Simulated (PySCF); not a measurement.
# C2H6N2 at 2 levels of theory: results, times and hardware

C2H6N2 (SMILES [CH2][NH+]=CN) has 10 atoms, and is taken here with a charge of +1 and with spin multiplicity 2. A run at the PBE0-D3(BJ)/def2-TZVP level (160 basis functions) took 5.9 s in PySCF, on 1 thread of an AMD EPYC 7B13 (Zen 3). Every run below took under a minute.

Neighbour distances: C–N 1.32 to 1.36 Å, N–H 1.01 to 1.02 Å, C–H 1.09 Å. Single points, run with PySCF 2.14.0 (with in-house routines). Settings: def2-TZVP (160 functions); unrestricted; density fitting. Hardware for each run: 1 thread of an AMD EPYC 7B13 (Zen 3).

| Method | Energy (hartree) | Wall time |
| --- | --- | --- |
| r²SCAN-D3(BJ) | −189.00693 | 20 s |
| PBE0-D3(BJ) | −188.89479 | 5.9 s |

No cost ratio is given, since the runs differ in settings.

Times are wall-clock times, each measured once on a shared host, where other jobs can slow it. Results belong to these settings; their convergence is not shown here.
